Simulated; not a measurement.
# The cost of calculations on C6H9AlO

C6H9AlO (SMILES C[CH2][AlH-]1[c-]2[cH+][cH-][cH+][o+]21) has 17 atoms, and is taken here as neutral and with spin multiplicity 1. A run at the r²SCAN-D4/def2-SVP level (161 basis functions) took 2.5 s, on 4 threads of an Arm Neoverse V2.

Neighbour distances include: Al–O 1.91 Å, Al–C 1.97 to 2.00 Å, C–O 1.34 to 1.42 Å, C–C 1.36 to 1.54 Å. Single points, computed with an electronic-structure code. Hardware for each run: 4 threads of an Arm Neoverse V2.

| Method | Basis | Energy (hartree) | Wall time | Notes |
| --- | --- | --- | --- | --- |
| r²SCAN-D4 | def2-SVP (161 functions) | −551.14649 | 2.5 s | no search from other starts |
| HF | STO-3G (53 functions) | −542.51153 | 0.20 s |  |

No cost ratio is given, since the runs differ in settings.

The r²SCAN-D4/def2-SVP run was launched with `dft run input.yaml --threads 4 --pin off --max-ram 7830MiB --events-out events.jsonl --progress --plain --runs-dir runs`.

Each time is the wall time of a single run on a host shared with other jobs, which makes it rough. The program was a development build of December 2026, and later builds may differ in speed. Unless noted, its times include a search for a lower state from other starts. The results hold for the settings shown, and need not be converged.
